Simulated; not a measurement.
How long does MP2 take for H5O?

H5O has 6 atoms, and is taken here with a charge of +1 and with spin multiplicity 1. A geometry optimisation at the MP2/def2-TZVPD level (85 basis functions) needed 11 s, on 1 thread of an Arm Neoverse V1. Every run below took under a minute.

Neighbour distances at the start: O–H 0.99 to 1.03 Å. No bond of normal length joins H3O, H and H, which come within 0.78 Å. Geometry optimisations, computed with an electronic-structure code. Settings: def2-TZVPD (85 functions).

Method    Energy (hartree)  Correlation energy (hartree)  Wall time  Hardware
HF        −77.47822         –                             2.7 s      1 thread, Arm Neoverse V2
B3LYP-D4  −77.92814         –                             14 s       1 thread, Arm Neoverse V2
MP2       −77.75836         −0.28218                      11 s       1 thread, Arm Neoverse V1

No ratio to HF is drawn for B3LYP-D4 or MP2, because of different hardware or possibly different numbers of steps.

The MP2 run was launched with:
    dft run input.yaml --threads 1 --pin off --max-ram 2560MiB --backend cpu --events-out ev --progress --plain --runs-dir out

Times are wall-clock times, each measured once on a shared host, where other jobs can slow it. The program was a development build of December 2026, and later builds may differ in speed. Unless noted, its times include a search for a lower state from other starts. Results belong to these settings; their convergence is not shown here.
